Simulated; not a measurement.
# BPHF at 3 levels of theory: results, times and hardware

BPHF (SMILES B#[PH]F) has 4 atoms, and is taken here as neutral and with spin multiplicity 1. A geometry optimisation at the PBE0/def2-TZVP level (105 basis functions) needed 41 s, on 1 thread of an Intel Xeon Platinum 8375C (Ice Lake). Every run below took under a minute.

Neighbour distances: P–F 1.65 Å, B–P 1.84 Å, P–H 1.40 Å. Single points, computed with an electronic-structure code. Each one ran with 1 thread of an AMD EPYC (Zen 3).
- r²SCAN-D4 (def2-SVP, 51 functions; no search from other starts): 1.6 s; energy −466.19010 hartree, HOMO–LUMO gap 1.08 eV
- HF (STO-3G, 20 functions): 0.23 s; energy −459.70351 hartree

No cost ratio is given, since the runs differ in settings.

Neighbour distances at the start: P–F 1.65 Å, B–P 1.73 Å, P–H 1.38 Å. Geometry optimisation, run with an electronic-structure code. Settings: def2-TZVP (105 functions). PBE0 took 41 s on 1 thread of an Intel Xeon Platinum 8375C (Ice Lake). Result: energy −466.30824 hartree, dipole 1.61 D.

The PBE0/def2-TZVP run was launched with `dft run in.yaml --threads 1 --pin off --events-out ev --progress --plain --max-ram 2176MiB`.

Each time is the wall time of a single run on a host shared with other jobs, which makes it rough. The times of the program are those of a development build of December 2026. Unless noted, its times include a search for a lower state from other starts. The results hold for the settings shown, and need not be converged.
